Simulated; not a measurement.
# HfB26P27: results and run times by method

The system is a supercell of composition HfB26P27. A run at the r²SCAN level (54 atoms, 3×3×3 k mesh) took 3.3 min, on 4 threads of an Intel Xeon Platinum 8375C (Ice Lake). Every run below took under ten minutes.

Starting cell: 54 atoms, edges of 9.627 Å, angles of 60°, 11.68 Å³ per atom. Relaxation of the atoms, computed with an electronic-structure code. Further output: populations, fields on a grid and field gradients. Settings: plane waves to 420 eV with PAW; a 3×3×3 k mesh; spin-polarised. PBE took 8.0 min on 4 threads of an Intel Xeon Platinum 8375C (Ice Lake). Result: no gap.

Cell: 54 atoms, edges of 9.627 Å, angles of 60°, 11.68 Å³ per atom. Its atoms' positions may differ from those above. Single point with forces, stress, populations and field gradients, run with an electronic-structure code. Settings: plane waves to 500 eV with PAW; a 3×3×3 k mesh; spin-polarised. r²SCAN took 3.3 min on 4 threads of an Intel Xeon Platinum 8375C (Ice Lake). Result: no gap, pressure 5.5 GPa, largest force 0.347 eV/Å.

The r²SCAN run was launched with `dft run input.yaml --threads 4 --pin off --max-ram 8192MiB --backend cpu --events-out ev --progress --plain --runs-dir out`.

Times are wall-clock times, each measured once on a host shared with other jobs, which makes it rough. The program was a development build of December 2026, and later builds may differ in speed. With spin, its times can include a search for a lower state. Some runs may not have reached the lowest state. The results hold for the settings shown, and need not be converged.
